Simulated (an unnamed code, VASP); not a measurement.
# The cost of calculations on Al32N31

The system is a supercell of composition Al32N31. A run at the HSE06 level (63 atoms, 1×1×1 shifted k mesh) finished in 11 s in the unnamed code, on one NVIDIA GB200 GPU and 8 threads of an Arm Neoverse V2.

Cell: 63 atoms, edges of 8.755 Å, angles of 90°, 10.65 Å³ per atom. Single point with forces, populations and analysis of states, computed with the unnamed code. Settings: plane waves to 420 eV with PAW; a 1×1×1 shifted k mesh; spin-polarised; symmetry off. HSE06 took 11 s on one NVIDIA GB200 GPU and 8 threads of an Arm Neoverse V2. Result: gap 1.42 eV, largest force 0.165 eV/Å, net moment 1.00 μB.

The cell is the same as above. Single point with forces, stress, populations and fields on a grid, computed with VASP 6.6.1. Settings: plane waves to 520 eV with PAW (Al, N); a 1×1×1 shifted k mesh; spin-polarised; symmetry off; PBEsol. Result: pressure −0.2 GPa, largest force 0.032 eV/Å, net moment 1.00 μB.

The HSE06 run was launched with `dft run in.yaml --threads 8 --pin off --max-ram 118750MiB --runs-dir r --events-out ev --progress --plain --backend cuda --devices 0, --max-vram 170GiB`.

Each time is the wall time of a single run on a host shared with other jobs, which makes it rough. Other jobs may have used the GPU too. The unnamed code was a development build of December 2026, and later builds may differ in speed. With spin, its times can include a search for a lower state. Gaps lie between the cell's highest filled and lowest empty level on the k mesh. The 1×1×1 mesh is coarse, and a denser one would cost more. Results belong to these settings; their convergence is not shown here.
